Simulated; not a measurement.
# Timings for Sn2: PBE, PBE0 and more

Sn2 has 2 atoms, and is taken here with a charge of +1 and with spin multiplicity 2. A run at the PBE0-D4/def2-SVP level (52 basis functions) took 3.1 s, on 2 threads of an Intel Xeon 6975P-C (Granite Rapids).

Neighbour distances: Sn–Sn 2.88 Å. Single points, computed with an electronic-structure code. Settings: unrestricted; core potential. Each run used 2 threads of an Intel Xeon 6975P-C (Granite Rapids).

| Method | Basis | Energy (hartree) | Wall time | Notes |
| --- | --- | --- | --- | --- |
| LDA | def2-TZVPP | −427.65269 | 3.5 s |  |
| PBE-D4 | def2-TZVPP | −428.33741 | 7.6 s |  |
| r²SCAN-D4 | def2-TZVPP | −428.49347 | 15 s |  |
| B3LYP-D4 | def2-TZVPP | −428.48658 | 10 s |  |
| PBE0-D4 | def2-SVP (52 functions) | −428.33432 | 3.1 s |  |
| ωB97M-V | def2-TZVPP | −428.23161 | 19 s |  |
| B2PLYP | def2-TZVPP | −427.91714 | 6.6 s | 8 frozen orbitals |

No ratio to PBE-D4/def2-TZVPP is drawn for the higher levels, because of different settings or searches for a lower state. ⟨S²⟩ of the unrestricted determinant reaches 1.66, against 0.75 for a pure spin state.

The PBE0-D4/def2-SVP run was launched with `dft run input.yaml --threads 2 --pin off --max-ram 5120MiB --backend cpu --events-out ev --progress --plain --runs-dir out`.

Times are wall-clock times, each measured once on a host shared with other jobs, which makes it rough. The times of the program are those of a development build of December 2026. Unless noted, its times include a search for a lower state from other starts. The results hold for the settings shown, and need not be converged.
